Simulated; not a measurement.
# How long does CCSD(T) take for TiSi3?

TiSi3 has 4 atoms, and is taken here as neutral and with spin multiplicity 1. A run at the CCSD(T)/def2-TZVPP level (190 basis functions) needed 92 s, on 4 threads of an Arm Neoverse V2, building on an earlier run. Every run below took under five minutes.

Neighbour distances: Ti–Si 2.33 to 2.56 Å, Si–Si 2.36 to 2.70 Å. Single points, computed with an electronic-structure code. Settings: no search from other starts; started from an earlier run. Each run used 4 threads of an Arm Neoverse V2.

| Method | Basis | Energy (hartree) | Correlation energy (hartree) | HOMO–LUMO gap (eV) | Dipole (D) | Wall time | Notes |
| --- | --- | --- | --- | --- | --- | --- | --- |
| PBE-D4 | def2-TZVP (156 functions) | −1717.22413 | – | 0.15 | 5.11 | 2.2 s | also forces |
| r²SCAN-D4 | def2-TZVP (156 functions) | −1717.73952 | – | 0.42 | – | 4.5 s |  |
| HF | def2-TZVP (156 functions) | −1715.02354 | – | 6.45 | – | 3.7 s |  |
| PBE0-D4 | def2-TZVP (156 functions) | −1717.27918 | – | 2.24 | – | 2.7 s |  |
| r²SCAN0-D4 | def2-TZVP (156 functions) | −1717.67325 | – | 2.41 | – | 5.5 s |  |
| r²SCANh-D4 | def2-TZVP (156 functions) | −1717.71199 | – | 1.21 | – | 5.5 s |  |
| PBE-QIDH | def2-TZVP (156 functions) | −1716.87076 | – | – | – | 6.5 s | 20 frozen orbitals |
| MP2 | def2-TZVP (156 functions) | −1715.72639 | −0.70282 | – | – | 3.0 s | 20 frozen orbitals |
| RPA@PBE | def2-TZVP (156 functions) | −1716.09354 | −1.18015 | – | – | 12 s | 20 frozen orbitals |
| CCSD(T) | def2-TZVPP (190 functions) | −1715.87961 | −0.85417 | – | – | 92 s | 20 frozen orbitals |

No ratio to PBE-D4/def2-TZVP is drawn for the higher levels, since the runs differ in settings. The T1 diagnostic reaches 0.093, so coupled cluster is less dependable here than usual.

The CCSD(T)/def2-TZVPP run was launched with `dft run in.yaml --threads 4 --pin off --events-out ev --progress --plain --max-ram 3916MiB`.

Each time is the wall time of a single run on a host shared with other jobs, which makes it rough. The times of the program are those of a development build of December 2026. Results belong to these settings; their convergence is not shown here.
